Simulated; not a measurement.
What PBE and RPA@PBE cost for MoAu4

MoAu4 has 5 atoms, and is taken here with a charge of −1 and with spin multiplicity 2. A run at the RPA@PBE/def2-TZVPD level (212 basis functions) needed 19 s, on 4 threads of an Arm Neoverse V2, building on an earlier run. Every run below took under a minute.

Neighbour distances: Au–Au 3.06 to 3.35 Å, Mo–Au 2.55 to 2.58 Å. Single points, computed with an electronic-structure code. Settings: def2-TZVPD (212 functions); unrestricted; no search from other starts; core potential; started from an earlier run. Each one ran with 4 threads of an Arm Neoverse V2.

Method     Energy (hartree)  Correlation energy (hartree)  Wall time  Notes
PBE-D4     −611.53217        –                             20 s       also forces
revPBE-D4  −611.74126        –                             20 s
r²SCAN-D4  −611.58761        –                             56 s
B3LYP-D4   −611.54170        –                             37 s
PBE0-D4    −611.26765        –                             38 s
PBE-QIDH   −610.40537        –                             34 s       no frozen orbitals
MP2        −608.97290        −2.20767                      35 s       no frozen orbitals
RPA@PBE    −609.48375        −2.88383                      19 s       no frozen orbitals

No ratio to PBE-D4 is drawn for the higher levels, since the runs differ in settings. ⟨S²⟩ of the unrestricted determinant reaches 2.57, against 0.75 for a pure spin state.

The RPA@PBE run was launched with:
    dft run in.yaml --threads 4 --pin off --events-out ev --progress --plain --max-ram 4787MiB

Times are wall-clock times, each measured once on a shared host, where other jobs can slow it. The times of the program are those of a development build of December 2026. Results belong to these settings; their convergence is not shown here.
